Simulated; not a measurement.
# What PBE and r²SCAN cost for CsH3O2

The system is a crystal of composition CsH3O2. A run at the r²SCAN level (12 atoms, 4×4×6 k mesh) finished in 81 s, on 1 thread of an Intel Xeon at 2.5 GHz (Skylake/Cascade Lake). Every run below took under ten minutes.

Cell: 12 atoms, space group Cmc2_1, edges of 6.286, 6.286 and 4.890 Å, angles of 90°, 90° and 105.5°, 15.51 Å³ per atom. Single points with forces and stress, run with an electronic-structure code. Settings: a 4×4×6 k mesh; no spin polarisation. Each one ran with 1 thread of an Intel Xeon at 2.5 GHz (Skylake/Cascade Lake).

| Method | Basis | Gap (eV) | Pressure (GPa) | Largest force (eV/Å) | Wall time | Notes |
| --- | --- | --- | --- | --- | --- | --- |
| PBE | PAW, 420 eV | 3.77 | 0.0 | 0.001 | 4.9 min | also bands on a path, DOS, populations and fields on a grid |
| r²SCAN | PAW, 500 eV | 4.25 | −1.6 | 0.458 | 81 s |  |

No cost ratio is given, since the runs differ in settings.

The r²SCAN run was launched with `dft run input.yaml --threads 1 --pin off --max-ram 2560MiB --backend cpu --events-out ev --progress --plain --runs-dir out`.

Each time is the wall time of a single run on a shared host, where other jobs can slow it. The times of the program are those of a development build of December 2026. Gaps are read on the k mesh, which can miss the band edges. Results belong to these settings; their convergence is not shown here.
